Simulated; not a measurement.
# Timings for Si3H5F2: HF and r²SCAN

Si3H5F2 (SMILES F[SiH2][SiH+][SiH2]F) has 10 atoms, and is taken here with a charge of +1 and with spin multiplicity 1. A run at the r²SCAN-D4/def2-SVP level (107 basis functions) needed 2.5 s, on 2 threads of an Intel Xeon Platinum 8259CL (Cascade Lake).

Neighbour distances: Si–Si 2.38 to 2.39 Å, Si–F 1.60 to 1.61 Å, Si–H 1.46 to 1.48 Å. Single points, computed with an electronic-structure code. Hardware for each run: 2 threads of an Intel Xeon Platinum 8259CL (Cascade Lake).

| Method | Basis | Energy (hartree) | HOMO–LUMO gap (eV) | Wall time | Notes |
| --- | --- | --- | --- | --- | --- |
| r²SCAN-D4 | def2-SVP (107 functions) | −1070.32768 | 2.60 | 2.5 s | no search from other starts |
| HF | STO-3G (42 functions) | −1055.63250 | – | 0.34 s |  |

No cost ratio is given, since the runs differ in settings.

The r²SCAN-D4/def2-SVP run was launched with `dft run input.yaml --threads 2 --pin off --max-ram 4350MiB --events-out events.jsonl --progress --plain --runs-dir runs`.

Each time is the wall time of a single run on a shared host, where other jobs can slow it. The times of the program are those of a development build of December 2026. Unless noted, its times include a search for a lower state from other starts. Results belong to these settings; their convergence is not shown here.
